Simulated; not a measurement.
# C2N2Zn at 3 levels of theory: results, times and hardware

C2N2Zn has 5 atoms, and is taken here with a charge of −1 and with spin multiplicity 2. A run at the PBE0-D4/def2-TZVPD level (199 basis functions) took 12 s, on 4 threads of an Arm Neoverse V1, building on an earlier run. Every run below took under a minute.

Neighbour distances: Zn–C 1.89 Å, C–N 1.16 Å. Single points, computed with an electronic-structure code. Settings: def2-TZVPD (199 functions); unrestricted; no search from other starts; started from an earlier run. Each one ran with 4 threads of an Arm Neoverse V1.
- PBE-D4: 27 s; energy −1964.71451 hartree
- r²SCAN-D4: 23 s; energy −1965.07795 hartree
- PBE0-D4: 12 s; energy −1964.72191 hartree

No ratio to PBE-D4 is drawn for r²SCAN-D4 or PBE0-D4, because of a start from an earlier run. The highest filled level lies above zero in at least one run, where the extra charge is then held only by the finite basis.

The PBE0-D4 run was launched with `dft run in.yaml --threads 4 --pin off --events-out ev --progress --plain --max-ram 3916MiB`.

Times are wall-clock times, each measured once on a host shared with other jobs, which makes it rough. The times of the program are those of a development build of December 2026. The results hold for the settings shown, and need not be converged.
